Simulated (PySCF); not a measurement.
# The cost of calculations on C7H9F

C7H9F (SMILES C=CC=C(F)C(=C)C) has 17 atoms, and is taken here as neutral and with spin multiplicity 1. An NMR calculation at the PBE0/def2-SVP level (157 basis functions) needed 16 s in PySCF, on 1 thread of an Arm Neoverse V2. Every run below took under a minute.

Neighbour distances: C–F 1.37 Å, C–C 1.33 to 1.50 Å, C–H 1.08 to 1.09 Å. NMR calculations, run with PySCF 2.14.0 (with in-house routines). Settings: density fitting. Hardware for each run: 1 thread of an Arm Neoverse V2.

| Method | Basis | Mean C shielding (ppm) | Mean H shielding (ppm) | HOMO–LUMO gap (eV) | Wall time | Notes |
| --- | --- | --- | --- | --- | --- | --- |
| revPBE | 6-31++G** (198 functions) | 84.8 | 27.06 | 3.05 | 23 s | continuum solvent, tetrahydrofuran |
| PBE0 | def2-SVP (157 functions) | 81.8 | 27.29 | 4.83 | 16 s |  |
| ωB97X | pcSseg-0 (90 functions) | 70.6 | 28.30 | 8.99 | 11 s | continuum solvent, methanol; also field gradients |

No ratio to revPBE/6-31++G** is drawn for PBE0/def2-SVP or ωB97X/pcSseg-0, since the runs differ in settings.

Times are wall-clock times, each measured once on a shared host, where other jobs can slow it. The results hold for the settings shown, and need not be converged.
